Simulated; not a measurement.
# What PBE and CCSD(T) cost for Li12

Li12 has 12 atoms, and is taken here with a charge of −1 and with spin multiplicity 2. A run at the CCSD(T)/def2-SVPD level (144 basis functions) finished in 74 s, on 4 threads of an Intel Xeon 6975P-C (Granite Rapids), building on an earlier run. Every run below took under five minutes.

Neighbour distances: Li–Li 2.85 to 3.19 Å. Single points, run with an electronic-structure code. Settings: unrestricted; no search from other starts; started from an earlier run. Each run used 4 threads of an Intel Xeon 6975P-C (Granite Rapids).

| Method | Basis | Energy (hartree) | Correlation energy (hartree) | Wall time | Notes |
| --- | --- | --- | --- | --- | --- |
| PBE | def2-TZVPD (204 functions) | −90.02926 | – | 4.9 s | also forces |
| r²SCAN | def2-TZVPD (204 functions) | −90.22566 | – | 21 s |  |
| PBE0 | def2-TZVPD (204 functions) | −90.07140 | – | 12 s |  |
| r²SCAN0 | def2-TZVPD (204 functions) | −90.21572 | – | 23 s |  |
| ωB97M-V | def2-TZVPD (204 functions) | −90.12618 | – | 35 s |  |
| MP2 | def2-TZVPD (204 functions) | −89.90281 | −0.51160 | 7.0 s | no frozen orbitals |
| CCSD(T) | def2-SVPD (144 functions) | −89.58645 | −0.27546 | 74 s | no frozen orbitals |

No ratio to PBE/def2-TZVPD is drawn for the higher levels, since the runs differ in settings. ⟨S²⟩ of the unrestricted determinant reaches 3.36, against 0.75 for a pure spin state. The T1 diagnostic reaches 0.099, so coupled cluster is less dependable here than usual.

The CCSD(T)/def2-SVPD run was launched with `dft run in.yaml --threads 4 --pin off --events-out ev --progress --plain --max-ram 4787MiB`.

Times are wall-clock times, each measured once on a host shared with other jobs, which makes it rough. The times of the program are those of a development build of December 2026. The results hold for the settings shown, and need not be converged.
